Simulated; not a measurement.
# How long does r²SCAN take for CH2NaOSi?

CH2NaOSi has 6 atoms, and is taken here with a charge of −1 and with spin multiplicity 3, which need not be its ground state. A run at the r²SCAN-D4/def2-SVPD level (101 basis functions) took 3.9 s, on 2 threads of an Arm Neoverse V2. Every run below took under ten seconds.

Neighbour distances include: Na–Si 2.75 Å, Si–C 1.83 Å, Na–O 2.17 Å, Na–C 2.70 Å. Single points, run with an electronic-structure code. Settings: unrestricted. Hardware for each run: 2 threads of an Arm Neoverse V2.
- r²SCAN-D4 (def2-SVPD, 101 functions; no search from other starts): 3.9 s; energy −565.90714 hartree
- HF (STO-3G, 30 functions): 0.16 s; energy −557.53890 hartree

No cost ratio is given, since the runs differ in settings. ⟨S²⟩ of the unrestricted determinant reaches 2.22, against 2.00 for a pure spin state.

The r²SCAN-D4/def2-SVPD run was launched with `dft run input.yaml --threads 2 --pin off --max-ram 4350MiB --events-out events.jsonl --progress --plain --runs-dir runs`.

Each time is the wall time of a single run on a shared host, where other jobs can slow it. The program was a development build of December 2026, and later builds may differ in speed. Unless noted, its times include a search for a lower state from other starts. The results hold for the settings shown, and need not be converged.
